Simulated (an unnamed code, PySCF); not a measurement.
# Timings for C4H5BrGeO: r²SCAN and more

C4H5BrGeO (SMILES BrC1=C[O][GeH2][CH]=C1) has 12 atoms, and is taken here as neutral and with spin multiplicity 1.

Neighbour distances include: C–Br 1.91 Å, Ge–O 1.81 Å, Ge–C 1.94 Å, C–O 1.33 Å. Single points, computed with the unnamed code. Each one ran with 4 threads of an Arm Neoverse V1.
- r²SCAN-D4 (def2-SVP, 159 functions; no search from other starts): 2.9 s; energy −4880.90975 hartree
- HF (STO-3G, 66 functions): 0.42 s; energy −4822.78208 hartree

No ratio is drawn from the two times, since the runs differ in settings.

Neighbour distances include: C–Br 1.91 Å, Ge–O 1.81 Å, Ge–C 1.94 Å, C–O 1.33 Å. NMR calculation with field gradients and a triplet excitation, computed with PySCF 2.14.0 (with in-house routines). Settings: pcSseg-1 (192 functions); density fitting; PBE0. Result: mean C shielding 51.9 ppm, mean H shielding 25.36 ppm, HOMO–LUMO gap 4.88 eV.

The r²SCAN-D4/def2-SVP run was launched with `dft run input.yaml --threads 4 --pin off --max-ram 7830MiB --events-out events.jsonl --progress --plain --runs-dir runs`.

Times are wall-clock times, each measured once on a host shared with other jobs, which makes it rough. The unnamed code was a development build of December 2026, and later builds may differ in speed. Unless noted, its times include a search for a lower state from other starts. Results belong to these settings; their convergence is not shown here.
